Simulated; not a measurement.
# The cost of calculations on AlSiAsH

AlSiAsH (SMILES [AlH][As]=[Si]) has 4 atoms, and is taken here as neutral and with spin multiplicity 2. A run at the r²SCAN-D4/def2-SVP level (73 basis functions) finished in 2.7 s, on 1 thread of an Intel Xeon 6975P-C (Granite Rapids). Every run below took under ten seconds.

Neighbour distances: Si–As 2.23 Å, Al–As 2.36 Å, Al–H 1.64 Å. Single points, run with an electronic-structure code. Settings: unrestricted. Each run used 1 thread of an Intel Xeon 6975P-C (Granite Rapids).
- r²SCAN-D4 (def2-SVP, 73 functions; no search from other starts): 2.7 s; energy −2767.83981 hartree
- HF (STO-3G, 37 functions): 2.7 s; energy −2734.34077 hartree

No cost ratio is given, since the runs differ in settings.

The r²SCAN-D4/def2-SVP run was launched with `dft run input.yaml --threads 1 --pin off --max-ram 2610MiB --events-out events.jsonl --progress --plain --runs-dir runs`.

Each time is the wall time of a single run on a host shared with other jobs, which makes it rough. The times of the program are those of a development build of December 2026. Unless noted, its times include a search for a lower state from other starts. Results belong to these settings; their convergence is not shown here.
